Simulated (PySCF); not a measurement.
# The cost of calculations on C8H9P

C8H9P (SMILES C#CCP1C(C)=C1C=C) has 18 atoms, and is taken here as neutral and with spin multiplicity 1. An NMR calculation at the PBE0/pcSseg-1 level (205 basis functions) took 33 s in PySCF, on 1 thread of an Intel Xeon Platinum 8375C (Ice Lake). Every run below took under a minute.

Neighbour distances: C–P 1.83 to 1.91 Å, C–C 1.21 to 1.47 Å, C–H 1.07 to 1.10 Å. NMR calculations, computed with PySCF 2.14.0 (with in-house routines). Settings: pcSseg-1 (205 functions); density fitting. Each run used 1 thread of an Intel Xeon Platinum 8375C (Ice Lake).

| Method | Mean C shielding (ppm) | Mean H shielding (ppm) | HOMO–LUMO gap (eV) | Wall time | Notes |
| --- | --- | --- | --- | --- | --- |
| KT2 | 96.3 | 27.61 | 3.21 | 52 s |  |
| PBE0 | 91.0 | 27.55 | 5.15 | 33 s | continuum solvent, chloroform |

No ratio is drawn from the two times, since the runs differ in settings.

Times are wall-clock times, each measured once on a shared host, where other jobs can slow it. Results belong to these settings; their convergence is not shown here.
